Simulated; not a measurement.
# What PBE and MP2 cost for Sn24H40O

Sn24H40O has 65 atoms, and is taken here as neutral and with spin multiplicity 3, which need not be its ground state. A run at the MP2/def2-SVP level (838 basis functions) finished in 36 s, on one NVIDIA H100 GPU and 11 threads of an AMD EPYC 7R13 (Zen 3), building on an earlier run. Every run below took under a minute.

Neighbour distances: Sn–Sn 2.81 to 3.07 Å, Sn–O 2.12 to 2.39 Å, Sn–H 1.73 to 1.78 Å, O–H 0.98 Å. Single points, run with an electronic-structure code. Settings: unrestricted; no search from other starts; core potential; started from an earlier run. Each run used one NVIDIA H100 GPU and 11 threads of an AMD EPYC 7R13 (Zen 3).

| Method | Basis | Energy (hartree) | Correlation energy (hartree) | Wall time | Notes |
| --- | --- | --- | --- | --- | --- |
| LDA | def2-TZVP (1471 functions) | −5234.03856 | – | 12 s | density fitting |
| PBE-D4 | def2-TZVP (1471 functions) | −5242.77774 | – | 13 s | density fitting |
| r²SCAN-D4 | def2-TZVP (1471 functions) | −5244.80873 | – | 15 s | density fitting |
| PBE0-D4 | def2-TZVP (1471 functions) | −5243.03940 | – | 29 s | density fitting |
| MP2 | def2-SVP (838 functions) | −5221.50227 | −2.95366 | 36 s | 97 frozen orbitals |

No ratio to PBE-D4/def2-TZVP is drawn for r²SCAN-D4/def2-TZVP, PBE0-D4/def2-TZVP or MP2/def2-SVP, because of different settings or a start from an earlier run.

The MP2/def2-SVP run was launched with `dft run in.yaml --threads 11 --pin off --events-out ev --progress --plain --max-ram 110592MiB --backend cuda --devices 0, --max-vram 75GiB`.

Each time is the wall time of a single run on a shared host, where other jobs can slow it. The program was a development build of December 2026, and later builds may differ in speed. The results hold for the settings shown, and need not be converged.
